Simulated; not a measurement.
# C5H4ClFO at 4 levels of theory: results, times and hardware

C5H4ClFO (SMILES O=C1CC(Cl)C=C1F) has 12 atoms, and is taken here as neutral and with spin multiplicity 1. A run at the CCSD(T)/def2-SVP level (136 basis functions) took 26 s, on 4 threads of an Arm Neoverse V1. Every run below took under a minute.

Neighbour distances include: C–Cl 1.80 Å, C–F 1.31 Å, C–O 1.20 Å, C–C 1.34 to 1.53 Å. Single points, computed with an electronic-structure code. Each one ran with 4 threads of an Arm Neoverse V1.
- PBE0 (def2-SVPD, 205 functions; also forces): 5.7 s; energy −827.24558 hartree, HOMO–LUMO gap 5.74 eV, dipole 2.95 D
- MP2 (def2-TZVPP, 315 functions; 12 frozen orbitals): 9.0 s; energy −827.05110 hartree, correlation energy −1.44752 hartree
- CCSD(T) (def2-SVP, 136 functions; 12 frozen orbitals): 26 s; energy −826.24285 hartree, correlation energy −1.23108 hartree

No ratio to PBE0/def2-SVPD is drawn for MP2/def2-TZVPP or CCSD(T)/def2-SVP, since the runs differ in settings.

Another geometry was used too. Neighbour distances include: C–Cl 1.81 Å, C–F 1.33 Å, C–O 1.20 Å, C–C 1.33 to 1.53 Å. Single point, computed with an electronic-structure code. Settings: def2-SVP (136 functions); no search from other starts. r²SCAN-D4 took 1.7 s on 4 threads of an Arm Neoverse V1. Result: energy −827.54142 hartree.

The CCSD(T)/def2-SVP run was launched with `dft run input.yaml --threads 4 --pin off --max-ram 7830MiB --events-out events.jsonl --progress --plain --runs-dir runs`.

Each time is the wall time of a single run on a host shared with other jobs, which makes it rough. The times of the program are those of a development build of December 2026. Unless noted, its times include a search for a lower state from other starts. The results hold for the settings shown, and need not be converged.
